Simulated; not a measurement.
# How long does CCSD(T) take for C3H7BS?

C3H7BS has 12 atoms, and is taken here as neutral and with spin multiplicity 1. A run at the CCSD(T)/def2-TZVPP level (264 basis functions) finished in 2.4 min, on 4 threads of an Arm Neoverse V1.

Neighbour distances include: C–S 1.63 Å, B–S 2.24 Å, C–C 1.47 Å, B–C 1.53 to 1.57 Å. Single points, run with an electronic-structure code. Hardware for each run: 4 threads of an Arm Neoverse V1.

| Method | Basis | Energy (hartree) | Correlation energy (hartree) | HOMO–LUMO gap (eV) | Dipole (D) | Wall time | Notes |
| --- | --- | --- | --- | --- | --- | --- | --- |
| PBE-D4 | def2-TZVPP (264 functions) | −541.25041 | – | 2.72 | 2.22 | 2.8 s | also forces |
| r²SCAN-D4 | def2-TZVPP (264 functions) | −541.50373 | – | 3.04 | 2.33 | 4.8 s | also forces |
| PBE0-D4 | def2-TZVPP (264 functions) | −541.30388 | – | 4.76 | – | 3.1 s |  |
| ωB97M-V | def2-TZVPP (264 functions) | −541.51569 | – | 9.03 | 2.26 | 12 s | also forces |
| ωB97X-V | def2-TZVPP (264 functions) | −541.51523 | – | 9.22 | – | 8.0 s |  |
| B2PLYP | def2-TZVPP (264 functions) | −541.35192 | – | – | – | 6.0 s | 9 frozen orbitals |
| MP2 | def2-QZVPP (508 functions) | −540.79045 | −0.83987 | – | – | 26 s | 9 frozen orbitals |
| CCSD(T) | def2-TZVPP (264 functions) | −540.81013 | −0.87725 | – | – | 2.4 min | 9 frozen orbitals |

With matching settings and hardware, r²SCAN-D4/def2-TZVPP took about 1.7 times as long as PBE-D4/def2-TZVPP, and ωB97M-V/def2-TZVPP about 4.2 times. No ratio to PBE-D4/def2-TZVPP is drawn for the other higher levels, since the runs differ in settings.

The CCSD(T)/def2-TZVPP run was launched with `dft run in.yaml --threads 4 --pin off --events-out ev --progress --plain --max-ram 10444MiB`.

Each time is the wall time of a single run on a host shared with other jobs, which makes it rough. The times of the program are those of a development build of December 2026. Unless noted, its times include a search for a lower state from other starts. The results hold for the settings shown, and need not be converged.
